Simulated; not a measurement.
# The cost of calculations on NSe

NSe (SMILES [N]=[Se]) has 2 atoms, and is taken here as neutral and with spin multiplicity 2. A run at the CCSD(T)/def2-QZVPP level (146 basis functions) took 5.5 s, on one NVIDIA H100 GPU and 2 threads of an AMD EPYC 7R13 (Zen 3). Every run below took under ten seconds.

Neighbour distances: N–Se 1.64 Å. Single points, computed with an electronic-structure code. Settings: unrestricted.

| Method | Basis | Energy (hartree) | Correlation energy (hartree) | Dipole (D) | Wall time | Hardware | Notes |
| --- | --- | --- | --- | --- | --- | --- | --- |
| LDA | def2-TZVPP (79 functions) | −2452.37433 | – | – | 1.2 s | 2 threads, AMD EPYC 7R13 (Zen 3) |  |
| BLYP-D4 | def2-TZVPP (79 functions) | −2456.28049 | – | – | 1.3 s | 2 threads, AMD EPYC 7R13 (Zen 3) |  |
| B97M-V | def2-TZVPP (79 functions) | −2455.78457 | – | – | 4.8 s | 2 threads, AMD EPYC 7R13 (Zen 3) |  |
| r²SCAN-D4 | def2-TZVPP (79 functions) | −2456.19535 | – | 2.05 | 3.4 s | 2 threads, AMD EPYC 7R13 (Zen 3) | also forces |
| HF | def2-mTZVP (55 functions) | −2454.23556 | – | – | 1.6 s | 2 threads, AMD EPYC 7R13 (Zen 3) |  |
| HSE06-D4 | def2-TZVPP (79 functions) | −2455.88615 | – | – | 2.1 s | 2 threads, AMD EPYC 7R13 (Zen 3) |  |
| LC-ωPBE | def2-TZVPP (79 functions) | −2455.85301 | – | – | 2.2 s | 2 threads, AMD EPYC 7R13 (Zen 3) |  |
| PBE0-D4 | def2-TZVPP (79 functions) | −2455.88538 | – | – | 1.7 s | 2 threads, AMD EPYC 7R13 (Zen 3) |  |
| PBE-QIDH | def2-TZVPP (79 functions) | −2455.54529 | – | – | 3.7 s | 2 threads, AMD EPYC 7R13 (Zen 3) | 10 frozen orbitals |
| RPA@PBE | def2-TZVPP (79 functions) | −2454.87845 | −0.69046 | – | 2.0 s | 2 threads, AMD EPYC 7R13 (Zen 3) | 10 frozen orbitals |
| CCSD(T) | def2-TZVPP (79 functions) | −2454.69976 | −0.45559 | – | 6.0 s | 2 threads, AMD EPYC 7R13 (Zen 3) | 10 frozen orbitals |
| CCSD(T) | def2-QZVPP (146 functions) | −2455.04517 | −0.75045 | – | 5.5 s | 1 × NVIDIA H100 + 2 threads, AMD EPYC 7R13 (Zen 3) | 10 frozen orbitals |

No ratio to LDA/def2-TZVPP is drawn for the higher levels, because of different hardware or settings or searches for a lower state. ⟨S²⟩ of the unrestricted determinant reaches 1.37, against 0.75 for a pure spin state. The T1 diagnostic reaches 0.066, so coupled cluster is less dependable here than usual.

The CCSD(T)/def2-QZVPP run was launched with `dft run in.yaml --threads 2 --pin off --events-out ev --progress --plain --max-ram 32768MiB --backend cuda --devices 0, --max-vram 18GiB`.

Times are wall-clock times, each measured once on a host shared with other jobs, which makes it rough. Other jobs may have used the GPU too. The program was a development build of December 2026, and later builds may differ in speed. Unless noted, its times include a search for a lower state from other starts. The results hold for the settings shown, and need not be converged.
